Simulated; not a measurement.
# How long does CCSD(T) take for C5H8BF?

C5H8BF (SMILES CCC#CB(C)F) has 15 atoms, and is taken here as neutral and with spin multiplicity 1. A run at the CCSD(T)/def2-SVP level (138 basis functions) took 27 s, on 4 threads of an Arm Neoverse V1. Every run below took under a minute.

Neighbour distances: B–F 1.34 Å, C–C 1.22 to 1.54 Å, B–C 1.53 to 1.57 Å, C–H 1.10 to 1.11 Å. Single points, computed with an electronic-structure code. Each one ran with 4 threads of an Arm Neoverse V1.

| Method | Basis | Energy (hartree) | Correlation energy (hartree) | HOMO–LUMO gap (eV) | Dipole (D) | Wall time | Notes |
| --- | --- | --- | --- | --- | --- | --- | --- |
| PBE0 | def2-SVPD (207 functions) | −319.47024 | – | 6.59 | 2.59 | 4.8 s | also forces |
| MP2 | def2-TZVPP (329 functions) | −319.44233 | −1.16153 | – | – | 9.0 s | 7 frozen orbitals |
| CCSD(T) | def2-SVP (138 functions) | −318.94585 | −1.02929 | – | – | 27 s | 7 frozen orbitals |

No ratio to PBE0/def2-SVPD is drawn for MP2/def2-TZVPP or CCSD(T)/def2-SVP, since the runs differ in settings.

Another geometry was used too. Neighbour distances: B–F 1.33 Å, C–C 1.21 to 1.53 Å, B–C 1.51 to 1.58 Å, C–H 1.09 Å. Single point, run with an electronic-structure code. Settings: def2-SVP (138 functions); no search from other starts. r²SCAN-D4 took 1.5 s on 4 threads of an Arm Neoverse V1. Result: energy −319.64091 hartree.

The CCSD(T)/def2-SVP run was launched with `dft run input.yaml --threads 4 --pin off --max-ram 7830MiB --events-out events.jsonl --progress --plain --runs-dir runs`.

Times are wall-clock times, each measured once on a shared host, where other jobs can slow it. The program was a development build of December 2026, and later builds may differ in speed. Unless noted, its times include a search for a lower state from other starts. Results belong to these settings; their convergence is not shown here.
